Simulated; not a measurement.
# What PBE and PBE0 cost for C2H4FSi

C2H4FSi (SMILES C[C+]=[SiH]F) has 8 atoms, and is taken here with a charge of +1 and with spin multiplicity 1. A geometry optimisation at the PBE0-D4/def2-TZVP level (154 basis functions) took 74 s, on 2 threads of an AMD EPYC 7B13 (Zen 3). Every run below took under five minutes.

Neighbour distances at the start include: Si–F 1.58 Å, Si–C 1.80 Å, C–C 1.40 Å, Si–H 1.44 Å. Geometry optimisations, run with an electronic-structure code.

| Method | Basis | Energy (hartree) | Wall time | Hardware |
| --- | --- | --- | --- | --- |
| LDA | 6-31G* (72 functions) | −465.10646 | 53 s | 1 thread, Arm Neoverse V1 |
| PBE-D4 | STO-3G (28 functions) | −461.49562 | 14 s | 1 thread, Arm Neoverse V2 |
| PBE0-D4 | def2-TZVP (154 functions) | −467.44799 | 74 s | 2 threads, AMD EPYC 7B13 (Zen 3) |

No ratio to PBE-D4/STO-3G is drawn for PBE0-D4/def2-TZVP, since the runs differ in hardware and settings.

The PBE0-D4/def2-TZVP run was launched with `dft run in.yaml --threads 2 --pin off --events-out ev --progress --plain --max-ram 4352MiB`.

Times are wall-clock times, each measured once on a shared host, where other jobs can slow it. The program was a development build of December 2026, and later builds may differ in speed. Unless noted, its times include a search for a lower state from other starts. Results belong to these settings; their convergence is not shown here.
